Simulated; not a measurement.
# The cost of calculations on C12H14F2W

C12H14F2W has 29 atoms, and is taken here with a charge of +1 and with spin multiplicity 2. A run at the PBE0-D4/def2-SVP level (298 basis functions) needed 16 s, on 6 threads of an Intel Xeon 6975P-C (Granite Rapids).

Neighbour distances: W–F 1.97 to 1.98 Å, W–C 2.22 to 2.44 Å, C–C 1.41 to 1.49 Å, C–H 1.08 to 1.10 Å. Single points, run with an electronic-structure code. Settings: def2-SVP (298 functions); unrestricted; no search from other starts; core potential. Each run used 6 threads of an Intel Xeon 6975P-C (Granite Rapids).
- PBE-D4 (started from an earlier run): 5.5 s; energy −731.16178 hartree
- r²SCAN-D4 (started from an earlier run): 11 s; energy −731.56882 hartree
- PBE0-D4: 16 s; energy −731.15686 hartree

No ratio to PBE-D4 is drawn for r²SCAN-D4 or PBE0-D4, because of different settings or a start from an earlier run.

The PBE0-D4 run was launched with `dft run in.yaml --threads 6 --pin off --events-out ev --progress --plain --max-ram 7833MiB`.

Each time is the wall time of a single run on a shared host, where other jobs can slow it. The times of the program are those of a development build of December 2026. Results belong to these settings; their convergence is not shown here.
